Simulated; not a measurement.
# GaSi127H at 2 levels of theory: results, times and hardware

The system is a supercell of composition GaSi127H with a charge of −1 per cell. A run at the HSE06 level (129 atoms, 1×1×1 shifted k mesh) took 4.0 min, on one NVIDIA GB300 GPU and 8 threads of an Arm Neoverse V2. Every run below took under five minutes.

Cell: 129 atoms, edges of 15.366 Å, angles of 60°, 19.89 Å³ per atom. Single point with forces, populations and analysis of states, computed with an electronic-structure code. Settings: plane waves to 420 eV with PAW; a 1×1×1 shifted k mesh; spin-polarised; symmetry off. HSE06 took 4.0 min on one NVIDIA GB300 GPU and 8 threads of an Arm Neoverse V2. Result: largest force 0.338 eV/Å.

At one k point in this cell, the results of HSE06 may be off.

Starting cell: 129 atoms, edges of 15.366 Å, angles of 60°, 19.89 Å³ per atom. Its atoms' positions may differ from those above. Relaxation of the atoms, run with an electronic-structure code. Further output: populations. Settings: plane waves to 420 eV with PAW; a 1×1×1 shifted k mesh; spin-polarised; symmetry off. PBEsol took 28 s on one NVIDIA GB300 GPU and 8 threads of an Arm Neoverse V2. Result: gap 0.02 eV, net moment 0.53 μB.

Times are wall-clock times, each measured once on a host shared with other jobs, which makes it rough. Other jobs may have used the GPU too. The times of the program are those of a development build of December 2026. With spin, its times can include a search for a lower state. Gaps lie between the cell's highest filled and lowest empty level on the k mesh. Results belong to these settings; their convergence is not shown here.
